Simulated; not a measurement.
# ReS2: results and run times by method

ReS2 has 3 atoms, and is taken here as neutral and with spin multiplicity 2. A run at the RPA@PBE/def2-TZVP level (114 basis functions) needed 3.3 s, on 2 threads of an AMD EPYC 9R14 (Zen 4), building on an earlier run. Every run below took under a minute.

Neighbour distances: Re–S 2.07 Å. Single points, run with an electronic-structure code. Settings: unrestricted; core potential. Each run used 2 threads of an AMD EPYC 9R14 (Zen 4).

| Method | Basis | Energy (hartree) | Correlation energy (hartree) | Wall time | Notes |
| --- | --- | --- | --- | --- | --- |
| BLYP-D4 | def2-TZVP (114 functions) | −874.72652 | – | 2.7 s | no search from other starts; started from an earlier run |
| PBE-D4 | def2-TZVP (114 functions) | −874.43544 | – | 2.3 s | no search from other starts; started from an earlier run |
| r²SCAN-D4 | def2-TZVP (114 functions) | −874.70826 | – | 12 s | no search from other starts; started from an earlier run |
| HSE06-D4 | def2-TZVP (114 functions) | −874.40927 | – | 7.5 s | no search from other starts; started from an earlier run |
| LC-ωPBE | def2-TZVP (114 functions) | −874.45931 | – | 8.5 s | no search from other starts; started from an earlier run |
| ωB97X-V | def2-TZVP (114 functions) | −874.52305 | – | 26 s | no search from other starts; started from an earlier run |
| B2GP-PLYP | def2-SVP (68 functions) | −875.75320 | – | 13 s | 10 frozen orbitals; scalar-relativistic |
| MP2 | def2-TZVP (114 functions) | −873.32691 | −0.71656 | 2.3 s | 10 frozen orbitals; no search from other starts; started from an earlier run |
| RPA@PBE | def2-TZVP (114 functions) | −873.63929 | −1.09922 | 3.3 s | 10 frozen orbitals; no search from other starts; started from an earlier run |

No ratio to PBE-D4/def2-TZVP is drawn for the higher levels, because of different settings or a start from an earlier run. ⟨S²⟩ of the unrestricted determinant reaches 2.08, against 0.75 for a pure spin state.

The RPA@PBE/def2-TZVP run was launched with `dft run in.yaml --threads 2 --pin off --events-out ev --progress --plain --max-ram 4352MiB`.

Times are wall-clock times, each measured once on a shared host, where other jobs can slow it. The program was a development build of December 2026, and later builds may differ in speed. Unless noted, its times include a search for a lower state from other starts. Results belong to these settings; their convergence is not shown here.
